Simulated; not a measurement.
What PBEsol and r²SCAN cost for Be64C33

The system is a supercell of composition Be64C33. A run at the r²SCAN level (97 atoms, 1×1×1 shifted k mesh) took 21 s, on 7 threads of an Arm Neoverse V2.

Starting cell: 97 atoms, edges of 8.621 Å, angles of 90°, 6.61 Å³ per atom. Relaxation of the atoms, run with an electronic-structure code. Further output: populations. Settings: plane waves to 420 eV with PAW; a 1×1×1 shifted k mesh; no spin polarisation; symmetry off. PBEsol took 2.4 min on 7 threads of an Arm Neoverse V2. Result: gap 0.74 eV.

Cell: 97 atoms, edges of 8.621 Å, angles of 90°, 6.61 Å³ per atom. Its atoms' positions may differ from those above. Single point with forces, populations and analysis of states, run with an electronic-structure code. Settings: plane waves to 500 eV with PAW; a 1×1×1 shifted k mesh; no spin polarisation; symmetry off. r²SCAN took 21 s on 7 threads of an Arm Neoverse V2. Result: gap 0.96 eV, largest force 0.200 eV/Å.

The r²SCAN run was launched with:
    dft run in.yaml --threads 7 --pin off --max-ram 13300MiB --runs-dir r --events-out ev --progress --plain

Each time is the wall time of a single run on a shared host, where other jobs can slow it. The program was a development build of December 2026, and later builds may differ in speed. Gaps lie between the cell's highest filled and lowest empty level on the k mesh. The 1×1×1 mesh is coarse, and a denser one would cost more. Results belong to these settings; their convergence is not shown here.
